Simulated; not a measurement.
# CH8ClPSi2: results and run times by method

CH8ClPSi2 (SMILES C[SiH](P)[SiH2]Cl) has 13 atoms, and is taken here as neutral and with spin multiplicity 1. A run at the r²SCAN-D4/def2-SVP level (126 basis functions) took 2.5 s, on 2 threads of an Intel Xeon at 2.7 GHz.

Neighbour distances include: Si–Cl 2.02 Å, Si–P 2.26 Å, Si–Si 2.33 Å, Si–C 1.91 Å. Single points, computed with an electronic-structure code. Hardware for each run: 2 threads of an Intel Xeon at 2.7 GHz.

| Method | Basis | Energy (hartree) | Wall time | Notes |
| --- | --- | --- | --- | --- |
| r²SCAN-D4 | def2-SVP (126 functions) | −1422.91620 | 2.5 s | no search from other starts |
| HF | STO-3G (49 functions) | −1404.86414 | 0.35 s |  |

No cost ratio is given, since the runs differ in settings.

The r²SCAN-D4/def2-SVP run was launched with `dft run input.yaml --threads 2 --pin off --max-ram 4350MiB --events-out events.jsonl --progress --plain --runs-dir runs`.

Times are wall-clock times, each measured once on a shared host, where other jobs can slow it. The times of the program are those of a development build of December 2026. Unless noted, its times include a search for a lower state from other starts. Results belong to these settings; their convergence is not shown here.
